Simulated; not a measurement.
CH2BNSe at 6 levels of theory: results, times and hardware

CH2BNSe (SMILES NB=C=[Se]) has 6 atoms, and is taken here as neutral and with spin multiplicity 1. A run at the CCSD(T)/def2-TZVPP level (169 basis functions) took 51 s, on 2 threads of an Arm Neoverse V2. Every run below took under a minute.

Neighbour distances: C–Se 1.71 Å, B–N 1.36 Å, B–C 1.38 Å, N–H 1.01 Å. Single points, run with an electronic-structure code. Settings: def2-TZVPP (169 functions). Hardware for each run: 2 threads of an Arm Neoverse V2.

Method     Energy (hartree)  Correlation energy (hartree)  HOMO–LUMO gap (eV)  Wall time  Notes
PBE-D4     −2519.94935       –                             –                   2.6 s
r²SCAN-D4  −2520.37322       –                             –                   3.7 s
B3LYP-D4   −2520.50553       –                             –                   2.8 s
PBE0-D4    −2520.02499       –                             1.90                2.9 s
ωB97M-V    −2520.27423       –                             –                   20 s
CCSD(T)    −2518.75804       −0.76578                      –                   51 s       12 frozen orbitals

At the same numerical settings on the same kind of machine, r²SCAN-D4 took about 1.4 times as long as PBE-D4, ωB97M-V about 7.4 times and CCSD(T) about 19 times.

The CCSD(T) run was launched with:
    dft run in.yaml --threads 2 --pin off --events-out ev --progress --plain --max-ram 4352MiB

Each time is the wall time of a single run on a host shared with other jobs, which makes it rough. The times of the program are those of a development build of December 2026. Unless noted, its times include a search for a lower state from other starts. Results belong to these settings; their convergence is not shown here.
